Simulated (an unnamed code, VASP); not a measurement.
# The cost of calculations on LiB64N64

The system is a supercell of composition LiB64N64 with a charge of +1 per cell. A run at the HSE06 level (129 atoms, 1×1×1 shifted k mesh) finished in 16 s in the unnamed code, on one NVIDIA H100 GPU and 4 threads of an AMD EPYC 7R13 (Zen 3).

Cell: 129 atoms, edges of 9.953, 9.953 and 12.991 Å, angles of 90°, 90° and 120°, 8.64 Å³ per atom. Single points with forces, computed with the unnamed code. Settings: a 1×1×1 shifted k mesh; no spin polarisation. Each one ran with one NVIDIA H100 GPU and 4 threads of an AMD EPYC 7R13 (Zen 3).

| Method | Basis | Gap (eV) | Largest force (eV/Å) | Wall time |
| --- | --- | --- | --- | --- |
| r²SCAN | PAW (an earlier set), 500 eV | 4.61 | 0.045 | 3.2 s |
| HSE06 | PAW (an earlier set), 420 eV | 5.36 | 0.065 | 16 s |

No ratio is drawn from the two times, since the runs differ in settings.

Another structure of this composition: 129 atoms, edges of 10.251 Å, angles of 60°, 5.90 Å³ per atom. Single point with forces and stress, computed with VASP 6.6.1. Settings: plane waves to 650 eV with PAW (B, Li_sv, N); a 1×1×1 shifted k mesh; no spin polarisation. PBE result: largest force 0.076 eV/Å.

Each time is the wall time of a single run on a shared host, where other jobs can slow it. Other jobs may have used the GPU too. The unnamed code was a development build of December 2026, and later builds may differ in speed. Gaps lie between the cell's highest filled and lowest empty level on the k mesh. The 1×1×1 mesh is coarse, and a denser one would cost more. Results belong to these settings; their convergence is not shown here.
